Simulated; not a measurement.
How long does CCSD(T) take for CH4AlN?

CH4AlN (SMILES C[NH][Al]) has 7 atoms, and is taken here as neutral and with spin multiplicity 1. A run at the CCSD(T)/def2-TZVPP level (160 basis functions) took 43 s, on 1 thread of an Intel Xeon at 2.5 GHz (Skylake/Cascade Lake). Every run below took under a minute.

Neighbour distances: Al–N 1.81 Å, C–N 1.45 Å, N–H 1.02 Å, C–H 1.10 to 1.11 Å. Single points, computed with an electronic-structure code. Hardware for each run: 1 thread of an Intel Xeon at 2.5 GHz (Skylake/Cascade Lake).

Method   Basis                       Energy (hartree)  Correlation energy (hartree)  HOMO–LUMO gap (eV)  Dipole (D)  Wall time  Notes
PBE0     def2-TZVPD (153 functions)  −337.50677        –                             4.84                1.28        8.1 s      also forces
CCSD(T)  def2-TZVPP (160 functions)  −337.10639        −0.49738                      –                   –           43 s       7 frozen orbitals

No cost ratio is given, since the runs differ in settings.

Another geometry was used too. Neighbour distances: Al–N 1.79 Å, C–N 1.46 Å, N–H 1.02 Å, C–H 1.09 to 1.10 Å. Single point, computed with an electronic-structure code. Settings: def2-SVP (66 functions); no search from other starts. r²SCAN-D4 took 2.3 s on 1 thread of an Intel Xeon at 2.5 GHz (Skylake/Cascade Lake). Result: energy −337.45220 hartree.

The CCSD(T)/def2-TZVPP run was launched with:
    dft run input.yaml --threads 1 --pin off --max-ram 2610MiB --events-out events.jsonl --progress --plain --runs-dir runs

Times are wall-clock times, each measured once on a shared host, where other jobs can slow it. The program was a development build of December 2026, and later builds may differ in speed. Unless noted, its times include a search for a lower state from other starts. The results hold for the settings shown, and need not be converged.
